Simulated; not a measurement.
# GeH2SO: results and run times by method

GeH2SO has 5 atoms, and is taken here as neutral and with spin multiplicity 1. A run at the CCSD(T)/def2-TZVPP level (149 basis functions) took 29 s, on 2 threads of an Arm Neoverse V1.

Neighbour distances: Ge–O 1.63 Å, S–H 1.34 to 1.35 Å. No bond of normal length joins GeO and H2S, which come within 2.58 Å. Single points, run with an electronic-structure code. Settings: def2-TZVPP (149 functions). Hardware for each run: 2 threads of an Arm Neoverse V1.
- PBE-D4: 1.4 s; energy −2551.11945 hartree
- r²SCAN-D4: 3.2 s; energy −2551.59837 hartree
- B3LYP-D4: 2.4 s; energy −2551.74818 hartree
- PBE0-D4: 2.3 s; energy −2551.18906 hartree, HOMO–LUMO gap 5.79 eV
- ωB97M-V: 7.0 s; energy −2551.51374 hartree
- CCSD(T) (15 frozen orbitals): 29 s; energy −2549.67493 hartree, correlation energy −0.71398 hartree

With matching settings and hardware, r²SCAN-D4 took about 2.2 times as long as PBE-D4, ωB97M-V about 4.8 times and CCSD(T) about 20 times.

The CCSD(T) run was launched with `dft run in.yaml --threads 2 --pin off --events-out ev --progress --plain --max-ram 4352MiB`.

Times are wall-clock times, each measured once on a shared host, where other jobs can slow it. The times of the program are those of a development build of December 2026. Unless noted, its times include a search for a lower state from other starts. The results hold for the settings shown, and need not be converged.
